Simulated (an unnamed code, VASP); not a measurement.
# MoTl2O4 at 2 levels of theory: results, times and hardware

The system is a crystal of composition MoTl2O4. A relaxation of cell and atoms at the r²SCAN+rVV10 level (7 atoms, 4×4×8 k mesh) needed 50 s in the unnamed code, on 4 threads of an Arm Neoverse V1.

Starting cell: 7 atoms, space group Cmmm, edges of 6.748, 6.748 and 3.069 Å, angles of 90°, 90° and 103.2°, 19.44 Å³ per atom. Relaxation of cell and atoms, run with the unnamed code. Settings: plane waves to 500 eV with PAW; a 4×4×8 k mesh; no spin polarisation. r²SCAN+rVV10 took 50 s on 4 threads of an Arm Neoverse V1. Result: relaxed volume 19.55 Å³/atom, gap 0.62 eV.

The cell is the same as at the start above. Single point with forces and stress, computed with VASP 6.6.1. Settings: plane waves to 600 eV with PAW (Mo_sv, O, Tl_d); a 4×4×6 k mesh; no spin polarisation; PBEsol with 1 MPI rank on an Intel Xeon. Result: gap 0.38 eV, pressure 0.1 GPa, largest force 0.075 eV/Å.

The r²SCAN+rVV10 run was launched with `dft run input.yaml --threads 4 --pin off --max-ram 4608MiB --backend cpu --events-out ev --progress --plain --runs-dir out`.

Each time is the wall time of a single run on a host shared with other jobs, which makes it rough. The unnamed code was a development build of December 2026, and later builds may differ in speed. Gaps are read on the k mesh, which can miss the band edges. Results belong to these settings; their convergence is not shown here.
